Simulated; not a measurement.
# How long does CCSD(T) take for C3H6N2?

C3H6N2 (SMILES CNC1C=N1) has 11 atoms, and is taken here as neutral and with spin multiplicity 1. A run at the CCSD(T)/def2-TZVPP level (239 basis functions) needed 2.9 min, on 4 threads of an Arm Neoverse N1. Every run below took under five minutes.

Neighbour distances: C–N 1.25 to 1.54 Å, C–C 1.43 Å, N–H 1.01 Å, C–H 1.09 to 1.10 Å. Single points, run with an electronic-structure code. Hardware for each run: 4 threads of an Arm Neoverse N1.

| Method | Basis | Energy (hartree) | Correlation energy (hartree) | HOMO–LUMO gap (eV) | Dipole (D) | Wall time | Notes |
| --- | --- | --- | --- | --- | --- | --- | --- |
| PBE-D4 | def2-TZVPP (239 functions) | −227.15590 | – | 3.40 | 1.40 | 3.2 s | also forces |
| r²SCAN-D4 | def2-TZVPP (239 functions) | −227.29965 | – | 3.85 | 1.44 | 6.5 s | also forces |
| B3LYP-D4 | def2-TZVPP (239 functions) | −227.44725 | – | 5.39 | 1.45 | 5.5 s | also forces |
| PBE0-D4 | def2-TZVPP (239 functions) | −227.16877 | – | 5.88 | – | 3.3 s |  |
| ωB97X-V | def2-TZVPP (239 functions) | −227.36415 | – | 10.63 | – | 9.5 s |  |
| B2PLYP | def2-TZVPP (239 functions) | −227.23885 | – | – | – | 7.0 s | 5 frozen orbitals |
| MP2 | def2-QZVPP (465 functions) | −226.96153 | −0.96251 | – | – | 31 s | 5 frozen orbitals |
| CCSD(T) | def2-TZVPP (239 functions) | −226.96141 | −0.97293 | – | – | 2.9 min | 5 frozen orbitals |

On like hardware and at like settings, r²SCAN-D4/def2-TZVPP took about 2.0 times as long as PBE-D4/def2-TZVPP, and B3LYP-D4/def2-TZVPP about 1.7 times. No ratio to PBE-D4/def2-TZVPP is drawn for the other higher levels, since the runs differ in settings.

The CCSD(T)/def2-TZVPP run was launched with `dft run in.yaml --threads 4 --pin off --events-out ev --progress --plain --max-ram 10444MiB`.

Each time is the wall time of a single run on a host shared with other jobs, which makes it rough. The program was a development build of December 2026, and later builds may differ in speed. Unless noted, its times include a search for a lower state from other starts. The results hold for the settings shown, and need not be converged.
